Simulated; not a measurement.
# C2H4N: results and run times by method

C2H4N has 7 atoms, and is taken here with a charge of +1 and with spin multiplicity 1. A run at the CCSD(T)/def2-TZVPP level (149 basis functions) finished in 12 s, on 2 threads of an Arm Neoverse V2. Every run below took under a minute.

Neighbour distances: C–N 1.45 Å, C–C 1.31 Å, N–H 1.03 Å, C–H 1.09 Å. Single points, computed with an electronic-structure code. Settings: def2-TZVPP (149 functions). Hardware for each run: 2 threads of an Arm Neoverse V2.
- PBE-D4: 1.0 s; energy −132.80184 hartree
- r²SCAN-D4: 1.9 s; energy −132.88884 hartree
- B3LYP-D4: 1.3 s; energy −132.98335 hartree
- PBE0-D4: 1.3 s; energy −132.81232 hartree, HOMO–LUMO gap 5.10 eV
- ωB97M-V: 4.4 s; energy −132.92103 hartree
- CCSD(T) (3 frozen orbitals): 12 s; energy −132.70051 hartree, correlation energy −0.53708 hartree

At the same numerical settings on the same kind of machine, r²SCAN-D4 took about 1.9 times as long as PBE-D4, ωB97M-V about 4.4 times and CCSD(T) about 12 times.

The CCSD(T) run was launched with `dft run in.yaml --threads 2 --pin off --events-out ev --progress --plain --max-ram 4352MiB`.

Each time is the wall time of a single run on a shared host, where other jobs can slow it. The program was a development build of December 2026, and later builds may differ in speed. Unless noted, its times include a search for a lower state from other starts. Results belong to these settings; their convergence is not shown here.
